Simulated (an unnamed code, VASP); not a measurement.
Ga10GeO18: results and run times by method

The system is a supercell of composition Ga10GeO18 with a charge of −2 per cell. A run at the HSE06 level (29 atoms, 1×1×1 shifted k mesh) needed 15 s in the unnamed code, on one NVIDIA H100 GPU and 2 threads of an AMD EPYC 7R13 (Zen 3), building on an earlier run.

Cell: 29 atoms, edges of 9.250, 5.877 and 6.416 Å, angles of 103.3°, 103.9° and 90°, 11.34 Å³ per atom. Single points with forces, run with the unnamed code. Settings: a 1×1×1 shifted k mesh; no spin polarisation. Hardware for each run: one NVIDIA H100 GPU and 2 threads of an AMD EPYC 7R13 (Zen 3).

Method  Basis                         Gap (eV)  Largest force (eV/Å)  Wall time  Notes
LDA     PAW (an earlier set), 420 eV  3.39      0.671                 5.4 s
PBE     PAW (an earlier set), 550 eV  3.50      0.019                 4.9 s
r²SCAN  PAW (an earlier set), 500 eV  4.08      0.500                 6.1 s
HSE06   PAW (an earlier set), 420 eV  5.35      0.631                 15 s       started from an earlier run; also populations and analysis of states

No ratio to PBE is drawn for r²SCAN or HSE06, since the runs differ in settings. From LDA to HSE06 the gap goes from 3.39 to 5.35 eV. At one k point in this cell, the results of HSE06 may be off.

The cell is the same as above. Single points with forces and stress, run with VASP 6.6.1. Settings: no spin polarisation. Each run used 1 MPI rank on an Intel Xeon.

Method  Basis                        k mesh         Largest force (eV/Å)  Notes
PBE     PAW (Ga_d, Ge_d, O), 520 eV  1×1×1          0.618
r²SCAN  PAW (Ga_d, Ge_d, O), 580 eV  1×1×1 shifted  0.366                 symmetry off
HSE06   PAW (Ga_d, Ge_d, O), 520 eV  1×1×1 shifted  0.586                 PRECFOCK = Fast; symmetry off

Each step of the HSE06 (VASP) run was launched with:
    mpirun -np 1 vasp_std > vasp.out

Each time is the wall time of a single run on a host shared with other jobs, which makes it rough. Other jobs may have used the GPU too. The times of the unnamed code are those of a development build of December 2026. Gaps lie between the cell's highest filled and lowest empty level on the k mesh. The 1×1×1 mesh is coarse, and a denser one would cost more. Results belong to these settings; their convergence is not shown here.
